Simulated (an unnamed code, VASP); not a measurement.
# What r²SCAN cost for ScZn2

The system is a crystal of composition ScZn2. A relaxation of cell and atoms at the r²SCAN level (3 atoms, 6×6×6 k mesh) finished in 25 s in the unnamed code, on 1 thread of an Arm Neoverse V2.

Starting cell: 3 atoms, space group P6/mmm, edges of 4.557, 4.557 and 3.303 Å, angles of 90°, 90° and 120°, 19.80 Å³ per atom. Relaxation of cell and atoms, computed with the unnamed code. Settings: plane waves to 500 eV with PAW; a 6×6×6 k mesh; no spin polarisation. r²SCAN took 25 s on 1 thread of an Arm Neoverse V2. Result: relaxed volume 17.15 Å³/atom, no gap.

Starting cell: 3 atoms, space group P6/mmm, edges of 4.546, 4.546 and 3.190 Å, angles of 90°, 90° and 120°, 19.03 Å³ per atom. Relaxation of cell and atoms, computed with VASP 6.6.1. Settings: plane waves to 500 eV with PAW (Sc_sv, Zn); a 6×6×6 k mesh; no spin polarisation; PBEsol. Result: relaxed volume 16.80 Å³/atom, no gap.

The r²SCAN run was launched with `dft run input.yaml --threads 1 --pin off --max-ram 2560MiB --backend cpu --events-out ev --progress --plain --runs-dir out`.

Times are wall-clock times, each measured once on a host shared with other jobs, which makes it rough. The unnamed code was a development build of December 2026, and later builds may differ in speed. Results belong to these settings; their convergence is not shown here.
